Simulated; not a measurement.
What HF and r²SCAN cost for AlGeSiH3

AlGeSiH3 has 6 atoms, and is taken here as neutral and with spin multiplicity 1. A run at the r²SCAN-D4/def2-SVP level (83 basis functions) took 5.4 s, on 1 thread of an AMD EPYC (Zen 3). Every run below took under ten seconds.

Neighbour distances include: Ge–Si 2.46 Å, Al–Ge 2.43 Å, Al–Si 2.43 Å, Si–H 1.52 Å. No bond of normal length joins AlGeSiH2 and H, which come within 1.96 Å. Single points, computed with an electronic-structure code. Each one ran with 1 thread of an AMD EPYC (Zen 3).

Method     Basis                    Energy (hartree)  Wall time  Notes
r²SCAN-D4  def2-SVP (83 functions)  −2610.16012       5.4 s      no search from other starts
HF         STO-3G (39 functions)    −2577.90918       1.5 s

No ratio is drawn from the two times, since the runs differ in settings.

The r²SCAN-D4/def2-SVP run was launched with:
    dft run input.yaml --threads 1 --pin off --max-ram 2610MiB --events-out events.jsonl --progress --plain --runs-dir runs

Each time is the wall time of a single run on a shared host, where other jobs can slow it. The program was a development build of December 2026, and later builds may differ in speed. Unless noted, its times include a search for a lower state from other starts. Results belong to these settings; their convergence is not shown here.
